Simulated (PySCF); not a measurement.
What OPBE and PBE0 cost for C3H3N2

C3H3N2 (SMILES C1=CN=[NH+]C=1) has 8 atoms, and is taken here with a charge of +1 and with spin multiplicity 1. A run at the PBE0-D3(BJ)/def2-TZVP level (173 basis functions) finished in 5.1 s in PySCF, on 1 thread of an Arm Neoverse V1. Every run below took under a minute.

Neighbour distances include: N–N 1.34 Å, C–N 1.33 to 1.34 Å, C–C 1.35 to 1.37 Å, N–H 1.02 Å. Single points, computed with PySCF 2.14.0 (with in-house routines). Settings: density fitting.

Method        Basis                      Energy (hartree)  HOMO–LUMO gap (eV)  Wall time  Hardware
OPBE          pcseg-2 (192 functions)    −225.16088        1.78                21 s       1 thread, Arm Neoverse N1
PBE0-D3(BJ)   def2-TZVP (173 functions)  −224.98640        3.91                5.1 s      1 thread, Arm Neoverse V1
ωB97X-D3(BJ)  def2-TZVP (173 functions)  −225.31486        8.59                6.4 s      1 thread, Arm Neoverse V1

No ratio to OPBE/pcseg-2 is drawn for PBE0-D3(BJ)/def2-TZVP or ωB97X-D3(BJ)/def2-TZVP, since the runs differ in hardware and settings.

Each time is the wall time of a single run on a host shared with other jobs, which makes it rough. Results belong to these settings; their convergence is not shown here.
